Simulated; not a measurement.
# How long does PBE0 take for TaNH4O2Cl2?

TaNH4O2Cl2 has 10 atoms, and is taken here as neutral and with spin multiplicity 1. A geometry optimisation at the PBE0-D4/def2-SVP level (130 basis functions) finished in 75 s, on 4 threads of an Arm Neoverse V1. Every run below took under five minutes.

Neighbour distances at the start include: Ta–Cl 2.47 Å, Ta–O 2.02 Å, Ta–N 2.16 Å, O–H 1.01 Å. Geometry optimisation, run with an electronic-structure code. Settings: def2-SVP (130 functions); core potential. PBE0-D4 took 75 s on 4 threads of an Arm Neoverse V1. Result: energy −1184.32262 hartree, dipole 4.34 D.

Neighbour distances at the start include: Ta–Cl 2.47 Å, Ta–O 2.02 Å, Ta–N 2.16 Å, O–H 1.01 Å. Geometry optimisation, run with an electronic-structure code. Settings: def2-SVP (130 functions); core potential. PBE took 95 s on 2 threads of an Intel Xeon Platinum 8375C (Ice Lake). Result: energy −1184.29595 hartree, dipole 3.02 D.

The PBE0-D4 run was launched with `dft run input.yaml --threads 4 --pin off --max-ram 5120MiB --backend cpu --events-out ev --progress --plain --runs-dir out`.

Each time is the wall time of a single run on a shared host, where other jobs can slow it. The program was a development build of December 2026, and later builds may differ in speed. Unless noted, its times include a search for a lower state from other starts. Results belong to these settings; their convergence is not shown here.
